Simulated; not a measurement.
# What r²SCAN and PBE0 cost for GaSiPHF

GaSiPHF (SMILES F[SiH]=[P][Ga]) has 5 atoms, and is taken here as neutral and with spin multiplicity 3, which need not be its ground state. A run at the PBE0/def2-TZVPD level (189 basis functions) took 24 s, on 2 threads of an Intel Xeon Platinum 8259CL (Cascade Lake). Every run below took under a minute.

Neighbour distances: Ga–P 2.47 Å, Si–P 2.05 Å, Si–F 1.61 Å, Si–H 1.49 Å. Single point, run with an electronic-structure code. Settings: def2-TZVPD (189 functions); unrestricted. PBE0 took 24 s on 2 threads of an Intel Xeon Platinum 8259CL (Cascade Lake). Result: energy −2655.59157 hartree.

Another geometry was used too. Neighbour distances: Ga–P 2.48 Å, Si–P 2.08 Å, Si–F 1.62 Å, Si–H 1.47 Å. Single point, run with an electronic-structure code. Settings: def2-SVP (87 functions); unrestricted; no search from other starts. r²SCAN-D4 took 4.8 s on 2 threads of an Intel Xeon Platinum 8259CL (Cascade Lake). Result: energy −2655.48568 hartree.

The PBE0/def2-TZVPD run was launched with `dft run input.yaml --threads 2 --pin off --max-ram 4350MiB --events-out events.jsonl --progress --plain --runs-dir runs`.

Times are wall-clock times, each measured once on a host shared with other jobs, which makes it rough. The program was a development build of December 2026, and later builds may differ in speed. Unless noted, its times include a search for a lower state from other starts. The results hold for the settings shown, and need not be converged.
